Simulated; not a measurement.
# How long does r²SCAN take for C6H6N2?

C6H6N2 (SMILES C#Cn1nccc1C) has 14 atoms, and is taken here as neutral and with spin multiplicity 1. A run at the r²SCAN-D4/def2-SVP level (142 basis functions) needed 5.7 s, on 2 threads of an Intel Xeon at 2.5 GHz (Skylake/Cascade Lake). Every run below took under ten seconds.

Neighbour distances: N–N 1.34 Å, C–N 1.31 to 1.37 Å, C–C 1.20 to 1.48 Å, C–H 1.05 to 1.09 Å. Single points, computed with an electronic-structure code. Hardware for each run: 2 threads of an Intel Xeon at 2.5 GHz (Skylake/Cascade Lake).
- r²SCAN-D4 (def2-SVP, 142 functions; no search from other starts): 5.7 s; energy −341.19918 hartree, HOMO–LUMO gap 5.07 eV
- HF (STO-3G, 46 functions): 1.0 s; energy −335.27300 hartree

No ratio is drawn from the two times, since the runs differ in settings.

The r²SCAN-D4/def2-SVP run was launched with `dft run input.yaml --threads 2 --pin off --max-ram 5220MiB --events-out events.jsonl --progress --plain --runs-dir runs`.

Times are wall-clock times, each measured once on a shared host, where other jobs can slow it. The times of the program are those of a development build of December 2026. Unless noted, its times include a search for a lower state from other starts. The results hold for the settings shown, and need not be converged.
